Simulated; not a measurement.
# SnH2OBrF: results and run times by method

SnH2OBrF has 6 atoms, and is taken here with a charge of +1 and with spin multiplicity 2. A run at the ωB97X/x2c-TZVPPall level (198 basis functions) finished in 52 s, on 4 threads of an Intel Xeon Platinum 8581C (Emerald Rapids). Every run below took under a minute.

Neighbour distances include: Sn–Br 2.45 Å, Sn–F 1.91 Å, Sn–O 1.94 Å, Sn–H 1.69 Å. Single point with forces, computed with an electronic-structure code. Settings: x2c-TZVPPall (198 functions); unrestricted. ωB97X took 52 s on 4 threads of an Intel Xeon Platinum 8581C (Emerald Rapids). Result: energy −8959.33720 hartree.

Another geometry was used too. Neighbour distances include: Sn–Br 2.37 Å, Sn–F 1.94 Å, Sn–O 1.96 Å, Sn–H 1.66 Å. The geometry need not be a minimum. Single point with forces, run with an electronic-structure code. Settings: ANO-RCC-VTZP (199 functions); restricted open-shell. SVWN5 took 27 s on 4 threads of an Intel Xeon Platinum 8581C (Emerald Rapids). Result: energy −8947.88239 hartree.

The ωB97X/x2c-TZVPPall run was launched with `dft run in.yaml --threads 4 --pin off --events-out ev --progress --plain --max-ram 10444MiB`.

Each time is the wall time of a single run on a host shared with other jobs, which makes it rough. The times of the program are those of a development build of December 2026. Unless noted, its times include a search for a lower state from other starts. Results belong to these settings; their convergence is not shown here.
